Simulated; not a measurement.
# How long does r²SCAN take for W3Mo?

The system is a crystal of composition W3Mo. A run at the r²SCAN level (4 atoms, 10×10×14 k mesh) needed 2.0 min, on 1 thread of an Intel Xeon at 2.7 GHz. Every run below took under five minutes.

Cell: 4 atoms, space group P4/mmm, edges of 4.495, 4.495 and 3.177 Å, angles of 90°, 16.05 Å³ per atom. Single points with forces, stress, bands on a path, DOS, Bader charges, populations and fields on a grid, computed with an electronic-structure code. Settings: a 10×10×14 k mesh; no spin polarisation. Each one ran with 1 thread of an Intel Xeon at 2.7 GHz.

| Method | Basis | Gap (eV) | Pressure (GPa) | Wall time |
| --- | --- | --- | --- | --- |
| PBE | PAW, 420 eV | none | 0.0 | 83 s |
| r²SCAN | PAW, 500 eV | none | −3.9 | 2.0 min |

No ratio is drawn from the two times, since the runs differ in settings.

The r²SCAN run was launched with `dft run input.yaml --threads 1 --pin off --max-ram 2560MiB --backend cpu --events-out ev --progress --plain --runs-dir out`.

Each time is the wall time of a single run on a host shared with other jobs, which makes it rough. The times of the program are those of a development build of December 2026. The results hold for the settings shown, and need not be converged.
